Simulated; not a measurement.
# What PBE and r²SCAN cost for PdAl

The system is a crystal of composition PdAl. A relaxation of cell and atoms at the r²SCAN level (2 atoms, 6×6×6 k mesh) needed 11 s, on 1 thread of an Intel Xeon Platinum 8488C (Sapphire Rapids). Every run below took under a minute.

Starting cell: 2 atoms, space group R-3m, edges of 4.643 Å, angles of 34.3°, 14.20 Å³ per atom. Relaxations of cell and atoms, computed with an electronic-structure code. Settings: a 6×6×6 k mesh; no spin polarisation.
- PBE (plane waves to 420 eV with PAW): 7.1 s on 1 thread of an Arm Neoverse V1; relaxed volume 14.95 Å³/atom, no gap
- r²SCAN (plane waves to 500 eV with PAW): 11 s on 1 thread of an Intel Xeon Platinum 8488C (Sapphire Rapids); relaxed volume 14.55 Å³/atom, no gap

No cost ratio is given, since the runs differ in hardware and settings.

The r²SCAN run was launched with `dft run input.yaml --threads 1 --pin off --max-ram 2560MiB --backend cpu --events-out ev --progress --plain --runs-dir out`.

Each time is the wall time of a single run on a shared host, where other jobs can slow it. The program was a development build of December 2026, and later builds may differ in speed. The results hold for the settings shown, and need not be converged.
